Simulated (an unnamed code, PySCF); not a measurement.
How long does CCSD(T) take for C8H7Cl?

C8H7Cl (SMILES C=Cc1ccc(Cl)cc1) has 16 atoms, and is taken here as neutral and with spin multiplicity 1. A run at the CCSD(T)/def2-SVP level (165 basis functions) finished in 2.3 min in the unnamed code, on 2 threads of an Arm Neoverse V1.

Neighbour distances: C–Cl 1.73 Å, C–C 1.33 to 1.46 Å, C–H 1.08 Å. TDDFT calculations with polarisability, computed with PySCF 2.14.0 (with in-house routines). Settings: def2-SVPD (243 functions); density fitting. Each one ran with 1 thread of an Arm Neoverse V1.

Method  Lowest singlet excitation (eV)  HOMO–LUMO gap (eV)  Notes
revPBE  4.33                            3.58                3 singlets and 2 triplets; continuum solvent, dichloromethane
PBE0    4.73                            5.28                6 singlets and 2 triplets; also fields on a grid

Another geometry was used too. Neighbour distances: C–Cl 1.75 Å, C–C 1.34 to 1.47 Å, C–H 1.09 to 1.10 Å. Single points, computed with the unnamed code. Each one ran with 2 threads of an Arm Neoverse V1.

Method   Basis                       Energy (hartree)  Correlation energy (hartree)  Wall time  Notes
MP2      def2-TZVPP (388 functions)  −768.07267        −1.45157                      35 s       13 frozen orbitals
CCSD(T)  def2-SVP (165 functions)    −767.41794        −1.28896                      2.3 min    13 frozen orbitals

No cost ratio is given, since the runs differ in settings.

Neighbour distances: C–Cl 1.73 Å, C–C 1.33 to 1.46 Å, C–H 1.08 Å. Single point, run with the unnamed code. Settings: def2-SVP (165 functions); no search from other starts. r²SCAN-D4 took 6.0 s on 2 threads of an Arm Neoverse V1. Result: energy −768.66665 hartree, HOMO–LUMO gap 3.85 eV.

The CCSD(T)/def2-SVP run was launched with:
    dft run input.yaml --threads 2 --pin off --max-ram 5220MiB --events-out events.jsonl --progress --plain --runs-dir runs

Times are wall-clock times, each measured once on a shared host, where other jobs can slow it. The times of the unnamed code are those of a development build of December 2026. Unless noted, its times include a search for a lower state from other starts. Results belong to these settings; their convergence is not shown here.
